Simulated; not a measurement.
# What PBEsol and r²SCAN cost for Sc2S3

The system is a crystal of composition Sc2S3. A relaxation of cell and atoms at the r²SCAN+rVV10 level (10 atoms, 4×4×4 k mesh) took 1.7 min, on 4 threads of an Arm Neoverse V2. Every run below took under five minutes.

Starting cell: 10 atoms, space group Cmc2_1, edges of 6.425, 6.425 and 6.561 Å, angles of 90°, 90° and 66°, 24.75 Å³ per atom. Relaxation of cell and atoms, computed with an electronic-structure code. Settings: plane waves to 500 eV with PAW; a 4×4×4 k mesh; no spin polarisation. r²SCAN+rVV10 took 1.7 min on 4 threads of an Arm Neoverse V2. Result: relaxed volume 24.93 Å³/atom, gap 1.28 eV.

Starting cell: 10 atoms, space group Cmc2_1, edges of 5.738, 5.738 and 6.837 Å, angles of 90°, 90° and 108.4°, 21.36 Å³ per atom. Relaxation of cell and atoms, computed with an electronic-structure code. Settings: plane waves to 420 eV with PAW; a 4×4×4 k mesh; no spin polarisation. PBEsol took 2.2 min on 4 threads of an Arm Neoverse V2. Result: relaxed volume 24.75 Å³/atom, gap 0.99 eV.

The r²SCAN+rVV10 run was launched with `dft run input.yaml --threads 4 --pin off --max-ram 4608MiB --backend cpu --events-out ev --progress --plain --runs-dir out`.

Each time is the wall time of a single run on a shared host, where other jobs can slow it. The times of the program are those of a development build of December 2026. Gaps are read on the k mesh, which can miss the band edges. Results belong to these settings; their convergence is not shown here.
